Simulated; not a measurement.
What PBE and B2PLYP cost for MgAl

MgAl has 2 atoms, and is taken here as neutral and with spin multiplicity 2. A run at the B2PLYP/def2-QZVPP level (133 basis functions) took 15 s, on 1 thread of an Arm Neoverse V2. Every run below took under a minute.

Neighbour distances: Mg–Al 2.70 Å. Single points, computed with an electronic-structure code. Settings: def2-QZVPP (133 functions); unrestricted. Each run used 1 thread of an Arm Neoverse V2.

Method   Energy (hartree)  Wall time  Notes
BLYP     −442.48038        21 s
PBE      −442.20665        17 s
B97M-V   −442.35200        44 s
r²SCAN   −442.40013        43 s
HF       −441.49447        13 s
B3LYP    −442.50422        14 s
PBE0     −442.24118        11 s
ωB97M-V  −442.42968        33 s
B2PLYP   −442.22734        15 s       10 frozen orbitals

No ratio to PBE is drawn for the higher levels, because of searches for a lower state. ⟨S²⟩ of the unrestricted determinant reaches 1.35, against 0.75 for a pure spin state.

The B2PLYP run was launched with:
    dft run in.yaml --threads 1 --pin off --events-out ev --progress --plain --max-ram 2393MiB

Times are wall-clock times, each measured once on a shared host, where other jobs can slow it. The program was a development build of December 2026, and later builds may differ in speed. Unless noted, its times include a search for a lower state from other starts. The results hold for the settings shown, and need not be converged.
